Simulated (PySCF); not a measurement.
Timings for C4H6N2Na: ωB97X-D and PBE0

C4H6N2Na has 13 atoms, and is taken here with a charge of +1 and with spin multiplicity 1. An NMR calculation at the PBE0/pcSseg-1 level (148 basis functions) needed 14 s in PySCF, on 1 thread of an Intel Xeon 6975P-C (Granite Rapids).

Neighbour distances: Na–N 2.19 Å, C–N 1.15 Å, C–C 1.42 Å, C–H 1.09 Å. NMR calculations with field gradients, run with PySCF 2.14.0 (with in-house routines). Settings: density fitting. Each one ran with 1 thread of an Intel Xeon 6975P-C (Granite Rapids).

Method   Basis                     Mean C shielding (ppm)  Mean H shielding (ppm)  HOMO–LUMO gap (eV)  Wall time
PBE0     pcSseg-1 (148 functions)  121.2                   29.22                   10.24               14 s
ωB97X-D  6-31G* (114 functions)    139.1                   30.25                   13.50               13 s

No ratio is drawn from the two times, since the runs differ in settings.

Times are wall-clock times, each measured once on a host shared with other jobs, which makes it rough. Results belong to these settings; their convergence is not shown here.
